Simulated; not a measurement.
C2H6ClSb at 3 levels of theory: results, times and hardware

C2H6ClSb has 10 atoms, and is taken here as neutral and with spin multiplicity 3, which need not be its ground state. A run at the PBE0-D4/def2-TZVP level (185 basis functions) needed 10 s, on 2 threads of an Arm Neoverse V1. Every run below took under a minute.

Neighbour distances: Sb–Cl 2.42 Å, C–Sb 2.19 Å, C–H 1.11 Å. Single points, run with an electronic-structure code. Settings: def2-TZVP (185 functions); unrestricted; no search from other starts; core potential. Each run used 2 threads of an Arm Neoverse V1.

Method     Energy (hartree)  Wall time  Notes
PBE-D4     −779.93059        6.0 s      started from an earlier run
r²SCAN-D4  −780.24296        15 s       started from an earlier run
PBE0-D4    −779.98694        10 s

No ratio to PBE-D4 is drawn for r²SCAN-D4 or PBE0-D4, because of different settings or a start from an earlier run.

The PBE0-D4 run was launched with:
    dft run in.yaml --threads 2 --pin off --events-out ev --progress --plain --max-ram 4352MiB

Times are wall-clock times, each measured once on a host shared with other jobs, which makes it rough. The times of the program are those of a development build of December 2026. The results hold for the settings shown, and need not be converged.
